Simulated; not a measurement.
# The cost of calculations on Rb5K3Cl8

The system is a periodic cell of composition Rb5K3Cl8. A run at the r²SCAN level (64 atoms, 1×1×1 shifted k mesh) took 8.1 s, on one NVIDIA GB300 GPU and 8 threads of an Arm Neoverse V2.

Cell: 64 atoms, space group P1, edges of 12.870 Å, angles of 90°, 33.31 Å³ per atom. Single point with forces, populations and analysis of states, computed with an electronic-structure code. Settings: plane waves to 500 eV with PAW; a 1×1×1 shifted k mesh; no spin polarisation; symmetry off. r²SCAN took 8.1 s on one NVIDIA GB300 GPU and 8 threads of an Arm Neoverse V2. Result: gap 6.15 eV, largest force 0.026 eV/Å.

Starting cell: 64 atoms, space group P1, edges of 12.863 Å, angles of 90°, 33.25 Å³ per atom. Relaxation of the atoms and part of the cell, computed with an electronic-structure code. Further output: populations. Settings: plane waves to 420 eV with PAW; a 1×1×1 shifted k mesh; no spin polarisation; symmetry off. PBEsol took 8.1 s on one NVIDIA GB300 GPU and 8 threads of an Arm Neoverse V2. Result: relaxed volume 33.31 Å³/atom, gap 5.38 eV.

The r²SCAN run was launched with `dft run in.yaml --threads 8 --pin off --max-ram 118750MiB --runs-dir r --events-out ev --progress --plain --backend cuda --devices 0,`.

Each time is the wall time of a single run on a host shared with other jobs, which makes it rough. Other jobs may have used the GPU too. The times of the program are those of a development build of December 2026. Gaps are read on the k mesh, which can miss the band edges. The results hold for the settings shown, and need not be converged.
